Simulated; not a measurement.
Timings for CH2Ti: PBE, CCSDT(Q) and more

CH2Ti has 4 atoms, and is taken here with a charge of +1 and with spin multiplicity 6, which need not be its ground state. A run at the CCSDT(Q)/def2-TZVPP level (123 basis functions) took 66 s, on one NVIDIA H100 GPU and 2 threads of an AMD EPYC 7R13 (Zen 3).

Neighbour distances: Ti–C 2.44 Å, C–H 1.08 Å. The geometry need not be a minimum. Single points, run with an electronic-structure code.

Method           Basis                       Energy (hartree)  Correlation energy (hartree)  Wall time  Hardware                                            Notes
PBE              def2-TZVPP (123 functions)  −888.01794        –                             26 s       1 × NVIDIA H100 + 2 threads, AMD EPYC 7R13 (Zen 3)  unrestricted
r²SCAN           def2-TZVPP (123 functions)  −888.26199        –                             12 s       1 × NVIDIA H100 + 2 threads, AMD EPYC 7R13 (Zen 3)  unrestricted
HF               def2-TZVPP (123 functions)  −887.14062        –                             36 s       1 thread, AMD EPYC 7R13 (Zen 3)                     unrestricted
B3LYP            def2-TZVPP (123 functions)  −888.32730        –                             7.5 s      1 × NVIDIA H100 + 2 threads, AMD EPYC 7R13 (Zen 3)  unrestricted
PBE0             def2-TZVPP (123 functions)  −888.06298        –                             8.5 s      1 × NVIDIA H100 + 2 threads, AMD EPYC 7R13 (Zen 3)  unrestricted
ωB97M-V          def2-TZVPP (123 functions)  −888.22803        –                             23 s       1 × NVIDIA H100 + 2 threads, AMD EPYC 7R13 (Zen 3)  unrestricted
B2PLYP           def2-TZVPP (123 functions)  −888.01991        –                             18 s       1 × NVIDIA H100 + 2 threads, AMD EPYC 7R13 (Zen 3)  10 frozen orbitals; unrestricted
RPA@PBE          def2-TZVPP (123 functions)  −887.45063        −0.34398                      30 s       1 × NVIDIA H100 + 2 threads, AMD EPYC 7R13 (Zen 3)  10 frozen orbitals; unrestricted
SC-NEVPT2(9,11)  def2-SVP (55 functions)     −887.09177        –                             85 s       1 thread, Arm Neoverse V2                           frozen core; restricted open-shell
CCSD(T)          def2-TZVPP (123 functions)  −887.30860        −0.16796                      37 s       1 × NVIDIA H100 + 2 threads, AMD EPYC 7R13 (Zen 3)  10 frozen orbitals; unrestricted
CCSDT(Q)         def2-TZVPP (123 functions)  −887.30970        −0.16907                      66 s       1 × NVIDIA H100 + 2 threads, AMD EPYC 7R13 (Zen 3)  10 frozen orbitals; unrestricted

No ratio to PBE/def2-TZVPP is drawn for the higher levels, because of different hardware or settings or searches for a lower state. CCSDT(Q)/def2-TZVPP lies 1.10 millihartree below CCSD(T)/def2-TZVPP. The T1 diagnostic reaches 0.065, so coupled cluster is less dependable here than usual.

The CCSDT(Q)/def2-TZVPP run was launched with:
    dft run in.yaml --threads 2 --pin off --events-out ev --progress --plain --max-ram 16896MiB --backend cuda --devices 0, --max-vram 18GiB

Times are wall-clock times, each measured once on a shared host, where other jobs can slow it. Other jobs may have used the GPU too. The program was a development build of December 2026, and later builds may differ in speed. Unless noted, its times include a search for a lower state from other starts. Results belong to these settings; their convergence is not shown here.
